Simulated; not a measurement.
Timings for Si2NH9O: PBE, CCSD(T) and more

Si2NH9O has 13 atoms, and is taken here as neutral and with spin multiplicity 1. A run at the CCSD(T)/def2-TZVPP level (272 basis functions) finished in 27 s, on 8 threads of an AMD EPYC 9R45 (Zen 5). Every run below took under a minute.

Neighbour distances include: Si–Si 2.34 Å, Si–O 1.67 Å, Si–H 1.49 to 1.50 Å, O–H 0.96 Å. No bond of normal length joins Si2H6O and NH3, which come within 2.31 Å. The geometry need not be a minimum. Single points, computed with an electronic-structure code. Each run used 8 threads of an AMD EPYC 9R45 (Zen 5).

Method     Basis                       Energy (hartree)  Correlation energy (hartree)  HOMO–LUMO gap (eV)  Wall time  Notes
LDA        def2-TZVPP (272 functions)  −711.09987        –                             –                   0.45 s
PBE-D4     def2-TZVPP (272 functions)  −714.03198        –                             –                   0.60 s
B97M-V     def2-TZVPP (272 functions)  −714.30831        –                             –                   2.0 s
r²SCAN-D4  def2-TZVPP (272 functions)  −714.36455        –                             –                   0.90 s
HF         STO-3G (37 functions)       −704.00124        –                             –                   0.10 s
B3LYP-D4   def2-TZVPP (272 functions)  −714.55764        –                             –                   0.80 s
PBE0-D4    def2-TZVPP (272 functions)  −714.09903        –                             7.22                0.80 s
ωB97M-V    def2-TZVPP (272 functions)  −714.37657        –                             –                   1.9 s
B2PLYP     def2-TZVPP (272 functions)  −714.14598        –                             –                   1.5 s      12 frozen orbitals
MP2        def2-QZVPP (524 functions)  −713.35645        −0.79633                      –                   5.5 s      12 frozen orbitals
RPA@PBE    def2-TZVPP (272 functions)  −713.76182        −1.28466                      –                   1.4 s      12 frozen orbitals
CCSD(T)    def2-TZVPP (272 functions)  −713.35833        −0.82295                      –                   27 s       12 frozen orbitals

With matching settings and hardware, B2PLYP/def2-TZVPP took about 0.75 times as long as B97M-V/def2-TZVPP, RPA@PBE/def2-TZVPP about 0.72 times and CCSD(T)/def2-TZVPP about 14 times. A ratio under one can come from fewer iterations or a quieter host. No ratio to B97M-V/def2-TZVPP is drawn for B3LYP-D4/def2-TZVPP, PBE0-D4/def2-TZVPP or MP2/def2-QZVPP, because of different settings or a very short run.

The CCSD(T)/def2-TZVPP run was launched with:
    dft run in.yaml --threads 8 --pin off --events-out ev --progress --plain --max-ram 19148MiB

Each time is the wall time of a single run on a shared host, where other jobs can slow it. The times of the program are those of a development build of December 2026. Unless noted, its times include a search for a lower state from other starts. The results hold for the settings shown, and need not be converged.
